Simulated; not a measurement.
# What PBE and CCSD(T) cost for CH5NSn

CH5NSn has 8 atoms, and is taken here as neutral and with spin multiplicity 1. A run at the CCSD(T)/def2-TZVPP level (182 basis functions) took 93 s, on 2 threads of an Intel Xeon Platinum 8259CL (Cascade Lake). Every run below took under five minutes.

Neighbour distances include: Sn–C 2.18 Å, C–N 1.31 Å, Sn–H 1.75 to 1.77 Å, N–H 1.01 Å. Single points, computed with an electronic-structure code. Settings: def2-TZVPP (182 functions); core potential. Each run used 2 threads of an Intel Xeon Platinum 8259CL (Cascade Lake).

| Method | Energy (hartree) | Correlation energy (hartree) | HOMO–LUMO gap (eV) | Wall time | Notes |
| --- | --- | --- | --- | --- | --- |
| PBE-D4 | −310.01907 | – | – | 3.5 s |  |
| r²SCAN-D4 | −310.16294 | – | – | 6.5 s |  |
| B3LYP-D4 | −310.22807 | – | – | 4.3 s |  |
| PBE0-D4 | −310.03014 | – | 3.56 | 4.6 s |  |
| ωB97M-V | −310.03433 | – | – | 12 s |  |
| CCSD(T) | −309.29409 | −0.75036 | – | 93 s | 6 frozen orbitals |

At the same numerical settings on the same kind of machine, r²SCAN-D4 took about 1.9 times as long as PBE-D4, ωB97M-V about 3.4 times and CCSD(T) about 26 times.

The CCSD(T) run was launched with `dft run in.yaml --threads 2 --pin off --events-out ev --progress --plain --max-ram 4352MiB`.

Each time is the wall time of a single run on a host shared with other jobs, which makes it rough. The program was a development build of December 2026, and later builds may differ in speed. Unless noted, its times include a search for a lower state from other starts. Results belong to these settings; their convergence is not shown here.
